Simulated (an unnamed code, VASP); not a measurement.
# LuZn2 at 2 levels of theory: results, times and hardware

The system is a crystal of composition LuZn2. A run at the r²SCAN level (6 atoms, 4×4×4 k mesh) took 6.8 s in the unnamed code, on 1 thread of an Intel Xeon 6975P-C (Granite Rapids).

Starting cell: 6 atoms, space group Fd-3m, edges of 5.477 Å, angles of 60°, 19.37 Å³ per atom. Relaxation of cell and atoms, run with VASP 6.6.1. Settings: plane waves to 600 eV with PAW (Lu, Zn); an 8×8×8 k mesh; no spin polarisation; PBE. Result: relaxed volume 18.53 Å³/atom, no gap.

Another cell: 6 atoms, space group Fd-3m, edges of 5.420 Å, angles of 60°, 18.77 Å³ per atom. Single point with forces and stress, computed with the unnamed code. Settings: plane waves to 500 eV with PAW; a 4×4×4 k mesh; no spin polarisation. r²SCAN took 6.8 s on 1 thread of an Intel Xeon 6975P-C (Granite Rapids). Result: no gap, pressure −4.1 GPa.

The r²SCAN run was launched with `dft run input.yaml --threads 1 --pin off --max-ram 2560MiB --backend cpu --events-out ev --progress --plain --runs-dir out`.

Times are wall-clock times, each measured once on a shared host, where other jobs can slow it. The times of the unnamed code are those of a development build of December 2026. The results hold for the settings shown, and need not be converged.
